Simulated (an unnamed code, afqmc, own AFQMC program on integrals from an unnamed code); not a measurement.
# What PBE and CCSD(T) cost for NH2O

NH2O has 4 atoms, and is taken here as neutral and with spin multiplicity 4, which need not be its ground state. A run at the CCSD(T)/def2-QZVPP level (174 basis functions) needed 5.6 min in the unnamed code, on 1 thread of an Arm Neoverse V1.

Neighbour distances: N–O 1.26 Å, N–H 1.01 Å. Single points, computed with the unnamed code. Settings: unrestricted.

| Method | Basis | Energy (hartree) | Correlation energy (hartree) | Wall time | Hardware | Notes |
| --- | --- | --- | --- | --- | --- | --- |
| LDA | cc-pVDZ (38 functions) | −129.84353 | – | 0.39 s | 1 thread, Intel Xeon Platinum 8259CL (Cascade Lake) |  |
| PBE | cc-pVDZ (38 functions) | −130.71003 | – | 0.72 s | 1 thread, Intel Xeon Platinum 8259CL (Cascade Lake) |  |
| r²SCAN | cc-pVDZ (38 functions) | −130.78604 | – | 1.8 s | 1 thread, Arm Neoverse V1 |  |
| HF | cc-pVDZ (38 functions) | −130.17486 | – | 0.75 s | 1 thread, Intel Xeon Platinum 8259CL (Cascade Lake) |  |
| B3LYP | cc-pVDZ (38 functions) | −130.84640 | – | 2.4 s | 1 thread, Intel Xeon Platinum 8259CL (Cascade Lake) |  |
| ωB97M-V | cc-pVDZ (38 functions) | −130.79019 | – | 6.5 s | 1 thread, Arm Neoverse V1 |  |
| ωB97X-V | cc-pVDZ (38 functions) | −130.78732 | – | 8.0 s | 1 thread, Intel Xeon Platinum 8259CL (Cascade Lake) |  |
| B2PLYP | cc-pVDZ (38 functions) | −130.72082 | – | 2.5 s | 1 thread, Intel Xeon Platinum 8259CL (Cascade Lake) | 2 frozen orbitals |
| RPA@PBE | cc-pVDZ (38 functions) | −130.66300 | −0.52029 | 2.4 s | 1 thread, Intel Xeon Platinum 8259CL (Cascade Lake) | 2 frozen orbitals |
| CCSD(T) | cc-pVDZ (38 functions) | −130.51206 | −0.33720 | 8.5 s | 1 thread, Intel Xeon Platinum 8259CL (Cascade Lake) | 2 frozen orbitals; also forces |
| CCSD(T) | def2-TZVPP (90 functions) | −130.66061 | −0.42105 | 13 s | 1 × NVIDIA H100 + 2 threads, AMD EPYC 7R13 (Zen 3) | 2 frozen orbitals |
| CCSD(T) | def2-QZVPP (174 functions) | −130.70274 | −0.44905 | 5.6 min | 1 thread, Arm Neoverse V1 | 2 frozen orbitals |
| CCSDT | cc-pVDZ (38 functions) | −130.51294 | −0.33808 | 14 s | 1 thread, Intel Xeon Platinum 8259CL (Cascade Lake) | 2 frozen orbitals |
| CCSDT(Q) | cc-pVDZ (38 functions) | −130.51378 | −0.33891 | 25 s | 1 thread, Intel Xeon Platinum 8259CL (Cascade Lake) | 2 frozen orbitals |

No ratio to PBE/cc-pVDZ is drawn for the higher levels, because of different hardware or settings or searches for a lower state. CCSDT(Q)/cc-pVDZ lies 1.72 millihartree below CCSD(T)/cc-pVDZ.

Another geometry was used too. Neighbour distances: N–O 1.28 Å, N–H 1.02 Å. Single points, computed with the unnamed code. Settings: STO-3G (12 functions); unrestricted. Each run used 1 thread of an Arm Neoverse V2.

| Method | Energy (hartree) | Correlation energy (hartree) | Wall time | Notes |
| --- | --- | --- | --- | --- |
| PBE | −128.80805 | – | 0.80 s |  |
| MP2 | −128.36428 | −0.05916 | 0.06 s | 2 frozen orbitals |
| full CI | −128.39857 | – | 0.18 s | 2 frozen orbitals |

No ratio to PBE is drawn for MP2 or full CI, because of searches for a lower state.

Neighbour distances: N–O 1.26 Å, N–H 1.01 Å. Single point, computed with afqmc (an in-house AFQMC program). Settings: cc-pVDZ (38 functions); unrestricted; 13 correlated electrons; integrals made beforehand. AFQMC/CISD (phaseless, with the CISD trial state; statistical error 0.68 millihartree) result: energy −130.51255 hartree.

The CCSD(T)/def2-QZVPP run was launched with `dft run in.yaml --threads 1 --pin off --events-out ev --progress --plain --max-ram 1843MiB`.

Times are wall-clock times, each measured once on a shared host, where other jobs can slow it. Other jobs may have used the GPU too. The times of the unnamed code are those of a development build of December 2026. Unless noted, its times include a search for a lower state from other starts. Results belong to these settings; their convergence is not shown here.
